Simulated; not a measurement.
# Timings for KAlTe2: PBE, HSE06 and more

The system is a crystal of composition KAlTe2. A run at the HSE06 level (4 atoms, 4×4×4 k mesh) took 43 s, on 2 threads of an Arm Neoverse V2.

Cell: 4 atoms, space group P4/mmm, edges of 4.451, 4.451 and 6.279 Å, angles of 90°, 31.09 Å³ per atom. Single points with forces and stress, computed with an electronic-structure code. Settings: no spin polarisation. Each one ran with 2 threads of an Arm Neoverse V2.

| Method | Basis | k mesh | Gap (eV) | Pressure (GPa) | Wall time | Notes |
| --- | --- | --- | --- | --- | --- | --- |
| PBE | PAW, 420 eV | 6×6×4 | none | 0.5 | 5.5 s | also bands on a path and fields on a grid |
| r²SCAN | PAW, 500 eV | 6×6×4 | none | 0.0 | 8.8 s | also bands on a path |
| HSE06 | PAW, 420 eV | 4×4×4 | none | −0.5 | 43 s |  |

No ratio to PBE is drawn for r²SCAN or HSE06, since the runs differ in settings.

Starting cell: 4 atoms, space group P4/mmm, edges of 4.473, 4.473 and 6.322 Å, angles of 90°, 31.62 Å³ per atom. Relaxation of cell and atoms, run with an electronic-structure code. Settings: plane waves to 500 eV with PAW; a 6×6×4 k mesh; no spin polarisation. r²SCAN took 17 s on 2 threads of an Arm Neoverse V2. Result: relaxed volume 31.09 Å³/atom, no gap.

The HSE06 run was launched with `dft run input.yaml --threads 2 --pin off --max-ram 2211MiB --backend cpu --events-out ev --progress --plain --runs-dir out`.

Times are wall-clock times, each measured once on a host shared with other jobs, which makes it rough. The times of the program are those of a development build of December 2026. The results hold for the settings shown, and need not be converged.
